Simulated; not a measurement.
# ZnAlSiH2 at 2 levels of theory: results, times and hardware

ZnAlSiH2 has 5 atoms, and is taken here as neutral and with spin multiplicity 2. A run at the r²SCAN-D4/def2-SVP level (77 basis functions) took 8.1 s, on 1 thread of an AMD EPYC 7R43 (Zen 3). Every run below took under a minute.

Neighbour distances: Zn–Al 2.63 Å, Al–Si 2.36 Å, Al–H 1.65 to 1.73 Å. Single points, computed with an electronic-structure code. Settings: unrestricted. Each one ran with 1 thread of an AMD EPYC 7R43 (Zen 3).
- r²SCAN-D4 (def2-SVP, 77 functions; no search from other starts): 8.1 s; energy −2311.87558 hartree
- HF (STO-3G, 38 functions): 34 s; energy −2282.99841 hartree

No cost ratio is given, since the runs differ in settings. ⟨S²⟩ of the unrestricted determinant reaches 2.90, against 0.75 for a pure spin state.

The r²SCAN-D4/def2-SVP run was launched with `dft run input.yaml --threads 1 --pin off --max-ram 2610MiB --events-out events.jsonl --progress --plain --runs-dir runs`.

Times are wall-clock times, each measured once on a shared host, where other jobs can slow it. The program was a development build of December 2026, and later builds may differ in speed. Unless noted, its times include a search for a lower state from other starts. Results belong to these settings; their convergence is not shown here.
